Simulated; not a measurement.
# AlB2H4F at 2 levels of theory: results, times and hardware

AlB2H4F has 8 atoms, and is taken here as neutral and with spin multiplicity 1. A run at the r²SCAN-D4/def2-SVP level (80 basis functions) needed 0.77 s, on 2 threads of an Intel Xeon Platinum 8488C (Sapphire Rapids). Every run below took under ten seconds.

Neighbour distances: Al–F 1.66 Å, Al–B 2.10 Å, B–B 1.66 Å, B–H 1.19 Å. Single points, computed with an electronic-structure code. Hardware for each run: 2 threads of an Intel Xeon Platinum 8488C (Sapphire Rapids).
- r²SCAN-D4 (def2-SVP, 80 functions; no search from other starts): 0.77 s; energy −394.07780 hartree
- HF (STO-3G, 28 functions): 0.10 s; energy −388.09457 hartree

No cost ratio is given, since the runs differ in settings.

The r²SCAN-D4/def2-SVP run was launched with `dft run input.yaml --threads 2 --pin off --max-ram 4350MiB --events-out events.jsonl --progress --plain --runs-dir runs`.

Each time is the wall time of a single run on a host shared with other jobs, which makes it rough. The program was a development build of December 2026, and later builds may differ in speed. Unless noted, its times include a search for a lower state from other starts. The results hold for the settings shown, and need not be converged.
